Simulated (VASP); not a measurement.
# The cost of calculations on Hg2CdSe3

The system is a crystal of composition Hg2CdSe3. A run at the r²SCAN level (6 atoms, 12×12×4 k mesh) took 19 min in VASP, with 1 MPI rank on an Intel Xeon.

Cell: 6 atoms, space group P3m1, edges of 4.414, 4.414 and 10.794 Å, angles of 90°, 90° and 120°, 30.36 Å³ per atom. Single points with forces and stress, computed with VASP 6.6.1. Settings: a 12×12×4 k mesh; no spin polarisation.

| Method | Basis | Gap (eV) | Pressure (GPa) | Largest force (eV/Å) | Wall time | Hardware | Notes |
| --- | --- | --- | --- | --- | --- | --- | --- |
| LDA | PAW (Cd, Hg, Se), 500 eV | none | −4.0 | 0.020 | 6.8 min | 1 MPI rank, virtual AMD Turin | also fields on a grid |
| PBE | PAW (Cd, Hg, Se), 520 eV | none | 0.2 | 0.002 | 15 min | 1 MPI rank, Intel Xeon Platinum 8259CL (Cascade Lake) |  |
| r²SCAN | PAW (Cd, Hg, Se), 550 eV | none | −1.4 | 0.012 | 19 min | 1 MPI rank, Intel Xeon | also fields on a grid |

No ratio to PBE is drawn for r²SCAN, since the runs differ in hardware and settings. The time of r²SCAN includes a first step with PBE, which took 6.2 min. A busy host probably lengthened the run of LDA.

Each step of the r²SCAN run was launched with `mpirun -np 1 vasp_std > vasp.out`.

Times are wall-clock times, each measured once on a host shared with other jobs, which makes it rough. Results belong to these settings; their convergence is not shown here.
